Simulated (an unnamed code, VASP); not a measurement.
# What PBE cost for PdCl

The system is a crystal of composition PdCl.

Starting cell: 2 atoms, space group Fm-3m, edges of 3.221 Å, angles of 60°, 11.81 Å³ per atom. Relaxations of cell and atoms, run with the unnamed code. Settings: plane waves to 420 eV with PAW; a 15×15×15 k mesh; no spin polarisation.
- PBE: 12 s on 2 threads of an Arm Neoverse V2; relaxed volume 18.40 Å³/atom, no gap
- PBEsol: 24 s on 1 thread of an Arm Neoverse V1; relaxed volume 17.00 Å³/atom, no gap

No cost ratio is given, since the runs differ in hardware and settings.

Another cell: 2 atoms, space group Fm-3m, edges of 3.756 Å, angles of 60°, 18.73 Å³ per atom. Single point with fields on a grid, computed with VASP 6.6.1. Settings: plane waves to 520 eV with PAW (Cl, Pd); a 6×6×6 k mesh; no spin polarisation. r²SCAN result: no gap, pressure −2.4 GPa.

r²SCAN includes a first step with PBE.

Each step of the r²SCAN run was launched with `mpirun -np 1 vasp_std > vasp.out`.

Each time is the wall time of a single run on a host shared with other jobs, which makes it rough. The unnamed code was a development build of December 2026, and later builds may differ in speed. Results belong to these settings; their convergence is not shown here.
